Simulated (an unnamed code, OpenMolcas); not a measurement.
# How long does CCSD(T) take for CH5InO2?

CH5InO2 has 9 atoms, and is taken here with a charge of +1 and with spin multiplicity 2. A run at the CCSD(T)/def2-SVP level (93 basis functions) took 3.4 min in the unnamed code, on 1 thread of an Arm Neoverse V2.

Neighbour distances: In–O 1.98 to 1.99 Å, In–C 2.13 Å, O–H 0.96 Å, C–H 1.09 Å. Single points, computed with the unnamed code. Settings: def2-SVP (93 functions); unrestricted; core potential. Each one ran with 1 thread of an Arm Neoverse V2.

| Method | Energy (hartree) | Correlation energy (hartree) | Wall time | Notes |
| --- | --- | --- | --- | --- |
| PBE | −380.99763 | – | 26 s |  |
| SVWN5 | −379.42742 | – | 13 s |  |
| r²SCAN | −381.17591 | – | 52 s |  |
| HF | −379.24464 | – | 16 s |  |
| B3LYP | −381.26597 | – | 36 s |  |
| PBE0 | −380.98474 | – | 44 s |  |
| ωB97M-V | −381.05049 | – | 4.5 min |  |
| B2PLYP | −380.72811 | – | 88 s | 7 frozen orbitals |
| MP2 | −379.80790 | −0.56326 | 17 s | 7 frozen orbitals |
| RPA@PBE | −380.16283 | −1.02394 | 42 s | 7 frozen orbitals |
| CCSD(T) | −379.86407 | −0.61943 | 3.4 min | 7 frozen orbitals |

No ratio to PBE is drawn for the higher levels, because of different settings or searches for a lower state. MP2 gives 91 % of the correlation energy of CCSD(T).

The geometry is the same as above. Single points, run with OpenMolcas 26.06. Settings: def2-SVP (93 functions); unrestricted; core potential. Hardware for each run: 1 thread of an Intel Xeon Platinum 8259CL (Cascade Lake).

| Method | Energy (hartree) |
| --- | --- |
| PBE | −380.99763 |
| r²SCAN | −381.17580 |
| HF | −379.24464 |
| B3LYP | −381.26597 |

The CCSD(T) run was launched with `dft run input.yaml --threads 1 --pin off --max-ram 3480MiB --events-out events.jsonl --progress --plain --runs-dir runs`.

Times are wall-clock times, each measured once on a host shared with other jobs, which makes it rough. The unnamed code was a development build of December 2026, and later builds may differ in speed. Unless noted, its times include a search for a lower state from other starts. The results hold for the settings shown, and need not be converged.
